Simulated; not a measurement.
C5H2F4O at 3 levels of theory: results, times and hardware

C5H2F4O (SMILES Fc1ccoc1C(F)(F)F) has 12 atoms, and is taken here as neutral and with spin multiplicity 1. A run at the CCSD(T)/def2-SVP level (150 basis functions) needed 2.2 min, on 2 threads of an Intel Xeon at 2.7 GHz. Every run below took under five minutes.

Neighbour distances: C–F 1.32 to 1.34 Å, C–O 1.35 to 1.36 Å, C–C 1.37 to 1.48 Å, C–H 1.09 Å. Single points, run with an electronic-structure code. Hardware for each run: 2 threads of an Intel Xeon at 2.7 GHz.

Method   Basis                       Energy (hartree)  Correlation energy (hartree)  Wall time  Notes
MP2      def2-TZVPP (338 functions)  −665.35133        −1.99068                      35 s       10 frozen orbitals
CCSD(T)  def2-SVP (150 functions)    −664.18445        −1.62650                      2.2 min    10 frozen orbitals

No cost ratio is given, since the runs differ in settings.

Another geometry was used too. Neighbour distances: C–F 1.32 to 1.34 Å, C–O 1.33 to 1.35 Å, C–C 1.36 to 1.50 Å, C–H 1.07 Å. Single point, run with an electronic-structure code. Settings: def2-SVP (150 functions); no search from other starts. r²SCAN-D4 took 4.5 s on 2 threads of an Intel Xeon at 2.7 GHz. Result: energy −665.48642 hartree, HOMO–LUMO gap 5.07 eV.

The CCSD(T)/def2-SVP run was launched with:
    dft run input.yaml --threads 2 --pin off --max-ram 5220MiB --events-out events.jsonl --progress --plain --runs-dir runs

Times are wall-clock times, each measured once on a shared host, where other jobs can slow it. The program was a development build of December 2026, and later builds may differ in speed. Unless noted, its times include a search for a lower state from other starts. Results belong to these settings; their convergence is not shown here.
